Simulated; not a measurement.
# The cost of calculations on CH5AlF2Si

CH5AlF2Si (SMILES FC[SiH](F)[AlH2]) has 10 atoms, and is taken here as neutral and with spin multiplicity 1. A run at the CCSD(T)/def2-TZVPP level (247 basis functions) finished in 2.1 min, on 4 threads of an Arm Neoverse V2. Every run below took under five minutes.

Neighbour distances include: Al–Si 2.48 Å, Si–F 1.61 Å, Si–C 1.89 Å, C–F 1.39 Å. Single points, computed with an electronic-structure code. Each one ran with 4 threads of an Arm Neoverse V2.

| Method | Basis | Energy (hartree) | Correlation energy (hartree) | HOMO–LUMO gap (eV) | Dipole (D) | Wall time | Notes |
| --- | --- | --- | --- | --- | --- | --- | --- |
| PBE-D4 | def2-TZVPP (247 functions) | −772.34046 | – | 3.25 | 2.24 | 2.3 s | also forces |
| r²SCAN-D4 | def2-TZVPP (247 functions) | −772.70919 | – | 3.76 | 2.34 | 4.5 s | also forces |
| PBE0-D4 | def2-TZVPP (247 functions) | −772.39782 | – | 5.19 | – | 2.8 s |  |
| ωB97M-V | def2-TZVPP (247 functions) | −772.75533 | – | 8.85 | 2.50 | 11 s | also forces |
| ωB97X-V | def2-TZVPP (247 functions) | −772.70745 | – | 9.37 | – | 7.0 s |  |
| B2PLYP | def2-TZVPP (247 functions) | −772.48910 | – | – | – | 4.6 s | 13 frozen orbitals |
| MP2 | def2-QZVPP (461 functions) | −771.63074 | −0.93965 | – | – | 18 s | 13 frozen orbitals |
| CCSD(T) | def2-TZVPP (247 functions) | −771.59960 | −0.93592 | – | – | 2.1 min | 13 frozen orbitals |

At the same numerical settings on the same kind of machine, r²SCAN-D4/def2-TZVPP took about 2.0 times as long as PBE-D4/def2-TZVPP, and ωB97M-V/def2-TZVPP about 4.8 times. No ratio to PBE-D4/def2-TZVPP is drawn for the other higher levels, since the runs differ in settings.

The CCSD(T)/def2-TZVPP run was launched with `dft run in.yaml --threads 4 --pin off --events-out ev --progress --plain --max-ram 10444MiB`.

Times are wall-clock times, each measured once on a host shared with other jobs, which makes it rough. The program was a development build of December 2026, and later builds may differ in speed. Unless noted, its times include a search for a lower state from other starts. Results belong to these settings; their convergence is not shown here.
